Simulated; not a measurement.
# Sr2S2 at 10 levels of theory: results, times and hardware

Sr2S2 has 4 atoms, and is taken here with a charge of −1 and with spin multiplicity 2. A run at the CCSD(T)/def2-TZVPD level (158 basis functions) took 3.2 min, on 4 threads of an Arm Neoverse V1, building on an earlier run. Every run below took under five minutes.

Neighbour distances: Sr–Sr 3.65 Å, Sr–S 2.70 Å. Single points, computed with an electronic-structure code. Settings: unrestricted; no search from other starts. Each run used 4 threads of an Arm Neoverse V1.

| Method | Basis | Energy (hartree) | Correlation energy (hartree) | Wall time | Notes |
| --- | --- | --- | --- | --- | --- |
| BLYP-D4 | def2-TZVPD (158 functions) | −857.98627 | – | 5.5 s | core potential; started from an earlier run |
| PBE-D4 | def2-TZVPD (158 functions) | −857.71574 | – | 3.9 s | core potential; started from an earlier run |
| B97M-V | def2-TZVPD (158 functions) | −857.88574 | – | 18 s | core potential; started from an earlier run |
| r²SCAN-D4 | def2-TZVPD (158 functions) | −858.02773 | – | 11 s | core potential; started from an earlier run; also forces |
| HF | STO-3G (62 functions) | −6984.40184 | – | 2.3 s |  |
| B3LYP-D4 | def2-TZVPD (158 functions) | −858.11285 | – | 6.0 s | core potential; started from an earlier run |
| PBE0-D4 | def2-TZVPD (158 functions) | −857.76031 | – | 6.5 s | core potential; started from an earlier run |
| ωB97M-V | def2-TZVPD (158 functions) | −857.86549 | – | 63 s | core potential; started from an earlier run |
| RPA@PBE | def2-TZVPD (158 functions) | −857.04859 | −1.10703 | 6.5 s | 10 frozen orbitals; core potential; started from an earlier run |
| CCSD(T) | def2-TZVPD (158 functions) | −856.74841 | −0.75437 | 3.2 min | 10 frozen orbitals; core potential; started from an earlier run |

No ratio to PBE-D4/def2-TZVPD is drawn for the higher levels, because of different settings or a start from an earlier run. The highest filled level lies above zero in at least one run, where the extra charge is then held only by the finite basis. ⟨S²⟩ of the unrestricted determinant reaches 1.28, against 0.75 for a pure spin state. The T1 diagnostic reaches 0.074, so coupled cluster is less dependable here than usual.

The CCSD(T)/def2-TZVPD run was launched with `dft run in.yaml --threads 4 --pin off --events-out ev --progress --plain --max-ram 3916MiB`.

Each time is the wall time of a single run on a host shared with other jobs, which makes it rough. The times of the program are those of a development build of December 2026. The results hold for the settings shown, and need not be converged.
